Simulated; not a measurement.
# Al4P5: results and run times by method

Al4P5 has 9 atoms, and is taken here with a charge of −1 and with spin multiplicity 1. A run at the CCSD(T)/def2-SVPD level (216 basis functions) took 76 s, on 4 threads of an Arm Neoverse V2, building on an earlier run.

Neighbour distances: P–P 2.28 to 2.30 Å, Al–P 2.45 to 2.84 Å, Al–Al 2.71 Å. Single points, computed with an electronic-structure code. Settings: no search from other starts; started from an earlier run. Hardware for each run: 4 threads of an Arm Neoverse V2.

| Method | Basis | Energy (hartree) | Correlation energy (hartree) | HOMO–LUMO gap (eV) | Wall time | Notes |
| --- | --- | --- | --- | --- | --- | --- |
| BLYP-D4 | def2-TZVPD (387 functions) | −2676.85265 | – | 1.70 | 15 s |  |
| revPBE-D4 | def2-TZVPD (387 functions) | −2676.36063 | – | 1.66 | 12 s |  |
| r²SCAN-D4 | def2-TZVPD (387 functions) | −2676.57837 | – | 1.77 | 29 s |  |
| PBE0-D4 | def2-TZVPD (387 functions) | −2675.74852 | – | 2.91 | 28 s |  |
| r²SCANh-D4 | def2-TZVPD (387 functions) | −2676.55693 | – | 2.25 | 40 s |  |
| RPA@PBE | def2-SVPD (216 functions) | −2672.02742 | −1.48693 | – | 10 s | 45 frozen orbitals |
| CCSD(T) | def2-SVPD (216 functions) | −2671.66140 | −1.03658 | – | 76 s | 45 frozen orbitals |

No ratio to BLYP-D4/def2-TZVPD is drawn for the higher levels, because of different settings or a start from an earlier run.

The CCSD(T)/def2-SVPD run was launched with `dft run in.yaml --threads 4 --pin off --events-out ev --progress --plain --max-ram 4787MiB`.

Each time is the wall time of a single run on a host shared with other jobs, which makes it rough. The times of the program are those of a development build of December 2026. Results belong to these settings; their convergence is not shown here.
